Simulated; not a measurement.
# C2H4FIn at 2 levels of theory: results, times and hardware

C2H4FIn has 8 atoms, and is taken here as neutral and with spin multiplicity 1. A run at the r²SCAN-D4/def2-SVP level (88 basis functions) took 3.0 s, on 1 thread of an Arm Neoverse V1. Every run below took under ten seconds.

Neighbour distances include: In–F 2.44 Å, In–C 2.36 Å, C–F 1.53 Å, C–C 1.52 Å. Single points, run with an electronic-structure code. Each run used 1 thread of an Arm Neoverse V1.

| Method | Basis | Energy (hartree) | Wall time | Notes |
| --- | --- | --- | --- | --- |
| r²SCAN-D4 | def2-SVP (88 functions) | −368.40880 | 3.0 s | no search from other starts; core potential |
| HF | STO-3G (46 functions) | −5857.98186 | 0.62 s |  |

No cost ratio is given, since the runs differ in settings.

The r²SCAN-D4/def2-SVP run was launched with `dft run input.yaml --threads 1 --pin off --max-ram 2610MiB --events-out events.jsonl --progress --plain --runs-dir runs`.

Times are wall-clock times, each measured once on a shared host, where other jobs can slow it. The program was a development build of December 2026, and later builds may differ in speed. Unless noted, its times include a search for a lower state from other starts. Results belong to these settings; their convergence is not shown here.
